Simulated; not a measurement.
The cost of calculations on C3HSi

C3HSi (SMILES [C]#[Si]C#C) has 5 atoms, and is taken here as neutral and with spin multiplicity 2. A run at the CCSD(T)/def2-TZVPP level (149 basis functions) took 82 s, on 2 threads of an Arm Neoverse V1. Every run below took under five minutes.

Neighbour distances: Si–C 1.79 to 1.81 Å, C–C 1.21 Å, C–H 1.07 Å. Single points, run with an electronic-structure code. Settings: def2-TZVPP (149 functions); unrestricted. Hardware for each run: 2 threads of an Arm Neoverse V1.

Method     Energy (hartree)  Correlation energy (hartree)  Wall time  Notes
PBE-D4     −403.87818        –                             20 s
r²SCAN-D4  −404.07234        –                             41 s
B3LYP-D4   −404.19603        –                             32 s
PBE0-D4    −403.89808        –                             36 s
ωB97M-V    −404.10387        –                             36 s
CCSD(T)    −403.45838        −0.52974                      82 s       8 frozen orbitals

No ratio to PBE-D4 is drawn for the higher levels, because of different settings or searches for a lower state. ⟨S²⟩ of the unrestricted determinant reaches 2.43, against 0.75 for a pure spin state. The T1 diagnostic reaches 0.085, so coupled cluster is less dependable here than usual.

The CCSD(T) run was launched with:
    dft run in.yaml --threads 2 --pin off --events-out ev --progress --plain --max-ram 4352MiB

Times are wall-clock times, each measured once on a shared host, where other jobs can slow it. The times of the program are those of a development build of December 2026. Unless noted, its times include a search for a lower state from other starts. The results hold for the settings shown, and need not be converged.
